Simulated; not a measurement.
# Timings for C3H4BLi: PBE0 and CCSD(T)

C3H4BLi has 9 atoms, and is taken here as neutral and with spin multiplicity 1. A run at the CCSD(T)/def2-TZVP level (162 basis functions) finished in 83 s, on 2 threads of an AMD EPYC (Zen 3).

Neighbour distances include: C–C 1.24 to 1.40 Å, B–C 1.48 Å, Li–C 2.01 to 2.27 Å, Li–B 2.25 Å. Single points, computed with an electronic-structure code. Each run used 2 threads of an AMD EPYC (Zen 3).
- PBE0 (def2-TZVPD, 201 functions; also forces): 16 s; energy −148.89039 hartree, HOMO–LUMO gap 4.63 eV, dipole 4.20 D
- CCSD(T) (def2-TZVP, 162 functions; 4 frozen orbitals): 83 s; energy −148.73523 hartree, correlation energy −0.67933 hartree

No ratio is drawn from the two times, since the runs differ in settings.

The CCSD(T)/def2-TZVP run was launched with `dft run input.yaml --threads 2 --pin off --max-ram 4350MiB --events-out events.jsonl --progress --plain --runs-dir runs`.

Times are wall-clock times, each measured once on a host shared with other jobs, which makes it rough. The program was a development build of December 2026, and later builds may differ in speed. Unless noted, its times include a search for a lower state from other starts. Results belong to these settings; their convergence is not shown here.
